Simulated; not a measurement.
# The cost of calculations on C3H9KN

C3H9KN has 14 atoms, and is taken here with a charge of +1 and with spin multiplicity 1. A run at the r²SCAN-D4/def2-SVP level (125 basis functions) finished in 1.5 s, on 2 threads of an AMD EPYC 9R45 (Zen 5). Every run below took under ten seconds.

Neighbour distances include: K–N 2.76 Å, K–C 3.04 to 3.06 Å, C–C 1.50 to 1.51 Å, N–H 1.02 Å. Single points, computed with an electronic-structure code. Each run used 2 threads of an AMD EPYC 9R45 (Zen 5).
- r²SCAN-D4 (def2-SVP, 125 functions; no search from other starts): 1.5 s; energy −773.89437 hartree
- HF (STO-3G, 42 functions): 0.14 s; energy −764.20104 hartree

No ratio is drawn from the two times, since the runs differ in settings.

The r²SCAN-D4/def2-SVP run was launched with `dft run input.yaml --threads 2 --pin off --max-ram 4350MiB --events-out events.jsonl --progress --plain --runs-dir runs`.

Each time is the wall time of a single run on a shared host, where other jobs can slow it. The times of the program are those of a development build of December 2026. Unless noted, its times include a search for a lower state from other starts. The results hold for the settings shown, and need not be converged.
